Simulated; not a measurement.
The cost of calculations on Si4S6Cl4

Si4S6Cl4 has 14 atoms, and is taken here with a charge of −1 and with spin multiplicity 2. A run at the PBE0-D4/def2-SVP level (252 basis functions) finished in 34 s, on 4 threads of an Arm Neoverse V1.

Neighbour distances: Si–Cl 2.06 Å, Si–S 2.16 Å. Single points, computed with an electronic-structure code. Settings: no search from other starts. Each one ran with 4 threads of an Arm Neoverse V1.

Method   Basis                       Energy (hartree)  Wall time  Notes
PBE-D4   def2-SVP (252 functions)    −5384.59786       20 s       unrestricted; started from an earlier run
PBEsol   def2-mTZVP (308 functions)  −5377.72163       24 s       restricted open-shell
PBE0-D4  def2-SVP (252 functions)    −5385.05148       34 s       unrestricted

No ratio to PBE-D4/def2-SVP is drawn for PBE0-D4/def2-SVP, since the runs differ in settings. The highest filled level lies above zero in at least one run, where the extra charge is then held only by the finite basis.

The PBE0-D4/def2-SVP run was launched with:
    dft run in.yaml --threads 4 --pin off --events-out ev --progress --plain --max-ram 6963MiB

Times are wall-clock times, each measured once on a shared host, where other jobs can slow it. The times of the program are those of a development build of December 2026. The results hold for the settings shown, and need not be converged.
